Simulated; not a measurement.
# Ag8Te4: results and run times by method

Ag8Te4 has 12 atoms, and is taken here with a charge of +1 and with spin multiplicity 2. A run at the RPA@PBE/def2-TZVP level (520 basis functions) took 29 s, on one NVIDIA H100 GPU and 2 threads of an AMD EPYC 7R13 (Zen 3), building on an earlier run. Every run below took under a minute.

Neighbour distances: Ag–Te 2.69 to 2.87 Å, Ag–Ag 2.79 to 3.33 Å. Single points, computed with an electronic-structure code. Settings: unrestricted; no search from other starts. Each one ran with one NVIDIA H100 GPU and 2 threads of an AMD EPYC 7R13 (Zen 3).

| Method | Basis | Energy (hartree) | Correlation energy (hartree) | Wall time | Notes |
| --- | --- | --- | --- | --- | --- |
| PBE-D4 | def2-SVP (352 functions) | −2248.20180 | – | 27 s | core potential; started from an earlier run |
| r²SCAN-D4 | def2-TZVP (520 functions) | −2249.26962 | – | 29 s | density fitting; core potential; started from an earlier run |
| HF | STO-3G (324 functions) | −67362.08781 | – | 48 s |  |
| PBE0-D4 | def2-SVP (352 functions) | −2248.11399 | – | 16 s | core potential; started from an earlier run |
| MP2 | def2-TZVP (520 functions) | −2243.04510 | −5.85248 | 28 s | 16 frozen orbitals; core potential; started from an earlier run |
| RPA@PBE | def2-TZVP (520 functions) | −2244.33986 | −7.44419 | 29 s | 16 frozen orbitals; core potential; started from an earlier run |

No ratio to PBE-D4/def2-SVP is drawn for the higher levels, because of different settings or a start from an earlier run. ⟨S²⟩ of the unrestricted determinant reaches 5.31, against 0.75 for a pure spin state. A busy host probably lengthened the run of r²SCAN-D4/def2-TZVP.

The RPA@PBE/def2-TZVP run was launched with `dft run in.yaml --threads 2 --pin off --events-out ev --progress --plain --max-ram 32768MiB --backend cuda --devices 0, --max-vram 18GiB`.

Times are wall-clock times, each measured once on a host shared with other jobs, which makes it rough. Other jobs may have used the GPU too. The times of the program are those of a development build of December 2026. The results hold for the settings shown, and need not be converged.
